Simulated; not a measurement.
# Sn2Br4 at 3 levels of theory: results, times and hardware

The system is a sheet of composition Sn2Br4. A run at the r²SCAN level (6 atoms, 4×6×1 k mesh) needed 3.2 min, on 4 threads of an Arm Neoverse V2. Every run below took under five minutes.

Cell: 6 atoms, edges of 7.895, 4.368 and 30.767 Å, angles of 90°, 90° and 89.9°. Single points with forces and stress, run with an electronic-structure code. Settings: no spin polarisation. Each one ran with 4 threads of an Arm Neoverse V2.

| Method | Basis | k mesh | Gap (eV) | Largest force (eV/Å) | Wall time | Notes |
| --- | --- | --- | --- | --- | --- | --- |
| LDA | PAW, 420 eV | 4×6×1 | 2.13 | 0.410 | 1.7 min | also bands on a path, DOS, Bader charges, populations and fields on a grid |
| PBE | PAW, 420 eV | 2×4×1 | 2.28 | 0.003 | 5.0 s |  |
| r²SCAN | PAW, 500 eV | 4×6×1 | 2.61 | 0.183 | 3.2 min | also bands on a path, DOS, Bader charges, populations and fields on a grid |

No ratio to PBE is drawn for r²SCAN, since the runs differ in settings.

The r²SCAN run was launched with `dft run input.yaml --threads 4 --pin off --max-ram 8192MiB --backend cpu --events-out ev --progress --plain --runs-dir out`.

Each time is the wall time of a single run on a shared host, where other jobs can slow it. The times of the program are those of a development build of December 2026. Gaps are read on the k mesh, which can miss the band edges. Results belong to these settings; their convergence is not shown here.
